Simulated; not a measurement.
# The cost of calculations on CH2BClSi

CH2BClSi (SMILES B=C[Si]Cl) has 6 atoms, and is taken here as neutral and with spin multiplicity 1. A run at the r²SCAN-D4/def2-SVP level (74 basis functions) took 1.5 s, on 1 thread of an Arm Neoverse V2. Every run below took under ten seconds.

Neighbour distances include: Si–Cl 2.10 Å, Si–C 1.90 Å, B–C 1.38 Å, C–H 1.08 Å. Single points, computed with an electronic-structure code. Hardware for each run: 1 thread of an Arm Neoverse V2.

| Method | Basis | Energy (hartree) | Wall time | Notes |
| --- | --- | --- | --- | --- |
| r²SCAN-D4 | def2-SVP (74 functions) | −813.42797 | 1.5 s | no search from other starts |
| HF | STO-3G (30 functions) | −803.06819 | 0.12 s |  |

No cost ratio is given, since the runs differ in settings.

The r²SCAN-D4/def2-SVP run was launched with `dft run input.yaml --threads 1 --pin off --max-ram 2610MiB --events-out events.jsonl --progress --plain --runs-dir runs`.

Times are wall-clock times, each measured once on a shared host, where other jobs can slow it. The times of the program are those of a development build of December 2026. Unless noted, its times include a search for a lower state from other starts. Results belong to these settings; their convergence is not shown here.
